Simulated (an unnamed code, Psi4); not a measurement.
# How long does MP2 take for BSiH4Cl?

BSiH4Cl (SMILES [SiH3]BCl) has 7 atoms, and is taken here as neutral and with spin multiplicity 3, which need not be its ground state. A run at the MP2/6-311+G** level (106 basis functions) took 10 s in Psi4, on 1 thread of an AMD EPYC 7B13 (Zen 3).

Neighbour distances: B–Cl 1.70 Å, B–Si 1.98 Å, Si–H 1.47 Å, B–H 1.18 Å. Single points, run with Psi4 1.11. Settings: 6-311+G** (106 functions); unrestricted. Each one ran with 1 thread of an AMD EPYC 7B13 (Zen 3).
- HF (also forces): 8.4 s; energy −775.33812 hartree, dipole 1.89 D
- MP2 (11 frozen orbitals): 10 s; energy −775.66670 hartree, correlation energy −0.32858 hartree

No ratio is drawn from the two times, since the runs differ in settings.

Another geometry was used too. Neighbour distances: B–Cl 1.74 Å, B–Si 2.02 Å, Si–H 1.49 Å, B–H 1.19 Å. Single point, run with the unnamed code. Settings: def2-TZVP (129 functions); unrestricted; ωB97X. Result: energy −776.83903 hartree.

The MP2/6-311+G** run was launched with `psi4 calc.dat calc.out -n 1`.

Times are wall-clock times, each measured once on a host shared with other jobs, which makes it rough. The results hold for the settings shown, and need not be converged.
